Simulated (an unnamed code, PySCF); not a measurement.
# CH5NOSi: results and run times by method

CH5NOSi (SMILES O[C]N[SiH3]) has 9 atoms, and is taken here as neutral and with spin multiplicity 1. An NMR calculation at the PBE0/pcSseg-2 level (221 basis functions) finished in 15 s in PySCF, on 1 thread of an Arm Neoverse V2.

Neighbour distances include: Si–N 1.80 Å, C–O 1.31 Å, C–N 1.35 Å, Si–H 1.49 Å. NMR calculation with field gradients, computed with PySCF 2.14.0 (with in-house routines). Settings: pcSseg-2 (221 functions); density fitting. PBE0 took 15 s on 1 thread of an Arm Neoverse V2. Result: mean C shielding −122.4 ppm, mean H shielding 25.78 ppm, HOMO–LUMO gap 5.85 eV.

Neighbour distances at the start include: Si–N 1.76 Å, C–O 1.21 Å, C–N 1.34 Å, Si–H 1.46 to 1.47 Å. Geometry optimisation, run with the unnamed code. Settings: 6-31G* (74 functions), PBE-D4. Result: energy −460.16524 hartree, dipole 0.49 D.

Times are wall-clock times, each measured once on a host shared with other jobs, which makes it rough. The results hold for the settings shown, and need not be converged.
